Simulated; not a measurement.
# CH4Na2Si at 2 levels of theory: results, times and hardware

CH4Na2Si has 8 atoms, and is taken here as neutral and with spin multiplicity 1. A run at the r²SCAN-D4/def2-SVP level (82 basis functions) needed 12 s, on 2 threads of an Intel Xeon at 2.5 GHz (Skylake/Cascade Lake). Every run below took under a minute.

Neighbour distances include: Na–Si 2.99 to 3.21 Å, Na–Na 2.93 Å, Si–C 1.82 Å, Na–C 2.50 Å. Single points, run with an electronic-structure code. Each one ran with 2 threads of an Intel Xeon at 2.5 GHz (Skylake/Cascade Lake).

| Method | Basis | Energy (hartree) | Wall time | Notes |
| --- | --- | --- | --- | --- |
| r²SCAN-D4 | def2-SVP (82 functions) | −654.16188 | 12 s | no search from other starts |
| HF | STO-3G (36 functions) | −644.77084 | 2.3 s |  |

No cost ratio is given, since the runs differ in settings. A busy host probably lengthened the runs of r²SCAN-D4/def2-SVP and HF/STO-3G.

The r²SCAN-D4/def2-SVP run was launched with `dft run input.yaml --threads 2 --pin off --max-ram 4350MiB --events-out events.jsonl --progress --plain --runs-dir runs`.

Times are wall-clock times, each measured once on a shared host, where other jobs can slow it. The program was a development build of December 2026, and later builds may differ in speed. Unless noted, its times include a search for a lower state from other starts. Results belong to these settings; their convergence is not shown here.
